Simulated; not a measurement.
The cost of calculations on B64N63I

The system is a supercell of composition B64N63I with a charge of +1 per cell. A run at the HSE06 level (128 atoms, 1×1×1 shifted k mesh) took 54 s, on one NVIDIA GB300 GPU and 8 threads of an Arm Neoverse V2. Every run below took under a minute.

Cell: 128 atoms, edges of 10.199 Å, angles of 60°, 5.86 Å³ per atom. Single point with forces, populations and analysis of states, run with an electronic-structure code. Settings: plane waves to 420 eV with PAW; a 1×1×1 shifted k mesh; spin-polarised; symmetry off. HSE06 took 54 s on one NVIDIA GB300 GPU and 8 threads of an Arm Neoverse V2. Result: gap 0.59 eV, largest force 0.233 eV/Å, net moment 1.00 μB.

At one k point in this cell, the results of HSE06 may be off.

Starting cell: 128 atoms, edges of 10.199 Å, angles of 60°, 5.86 Å³ per atom. Its atoms' positions may differ from those above. Relaxation of the atoms, run with an electronic-structure code. Further output: populations. Settings: plane waves to 420 eV with PAW; a 1×1×1 shifted k mesh; spin-polarised; symmetry off. PBEsol took 16 s on one NVIDIA GB300 GPU and 8 threads of an Arm Neoverse V2. Result: gap 0.20 eV, net moment 1.00 μB.

The HSE06 run was launched with:
    dft run in.yaml --threads 8 --pin off --max-ram 118750MiB --runs-dir r --events-out ev --progress --plain --backend cuda --devices 0,

Times are wall-clock times, each measured once on a host shared with other jobs, which makes it rough. Other jobs may have used the GPU too. The program was a development build of December 2026, and later builds may differ in speed. With spin, its times can include a search for a lower state. Gaps lie between the cell's highest filled and lowest empty level on the k mesh. The 1×1×1 mesh is coarse, and a denser one would cost more. Results belong to these settings; their convergence is not shown here.
